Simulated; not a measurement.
# What PBE and CCSD(T) cost for C3H6BF

C3H6BF (SMILES FB1CCC1) has 11 atoms, and is taken here as neutral and with spin multiplicity 1. A run at the CCSD(T)/def2-TZVPP level (239 basis functions) finished in 78 s, on 4 threads of an Arm Neoverse V2.

Neighbour distances: B–F 1.32 Å, C–C 1.56 Å, B–C 1.57 Å, C–H 1.09 Å. Single points, run with an electronic-structure code. Each one ran with 4 threads of an Arm Neoverse V2.

| Method | Basis | Energy (hartree) | Correlation energy (hartree) | HOMO–LUMO gap (eV) | Dipole (D) | Wall time | Notes |
| --- | --- | --- | --- | --- | --- | --- | --- |
| PBE-D4 | def2-TZVPP (239 functions) | −242.45862 | – | 5.45 | 1.21 | 1.8 s | also forces |
| r²SCAN-D4 | def2-TZVPP (239 functions) | −242.62290 | – | 6.15 | 1.25 | 3.2 s | also forces |
| PBE0-D4 | def2-TZVPP (239 functions) | −242.48519 | – | 7.93 | – | 1.7 s |  |
| ωB97M-V | def2-TZVPP (239 functions) | −242.65665 | – | 12.27 | 1.24 | 7.0 s | also forces |
| ωB97X-V | def2-TZVPP (239 functions) | −242.68402 | – | 12.65 | – | 4.8 s |  |
| B2PLYP | def2-TZVPP (239 functions) | −242.56290 | – | – | – | 3.2 s | 5 frozen orbitals |
| MP2 | def2-QZVPP (465 functions) | −242.27683 | −0.91388 | – | – | 13 s | 5 frozen orbitals |
| CCSD(T) | def2-TZVPP (239 functions) | −242.27297 | −0.92085 | – | – | 78 s | 5 frozen orbitals |

On like hardware and at like settings, r²SCAN-D4/def2-TZVPP took about 1.8 times as long as PBE-D4/def2-TZVPP, and ωB97M-V/def2-TZVPP about 3.9 times. No ratio to PBE-D4/def2-TZVPP is drawn for the other higher levels, since the runs differ in settings.

The CCSD(T)/def2-TZVPP run was launched with `dft run in.yaml --threads 4 --pin off --events-out ev --progress --plain --max-ram 10444MiB`.

Each time is the wall time of a single run on a shared host, where other jobs can slow it. The program was a development build of December 2026, and later builds may differ in speed. Unless noted, its times include a search for a lower state from other starts. Results belong to these settings; their convergence is not shown here.
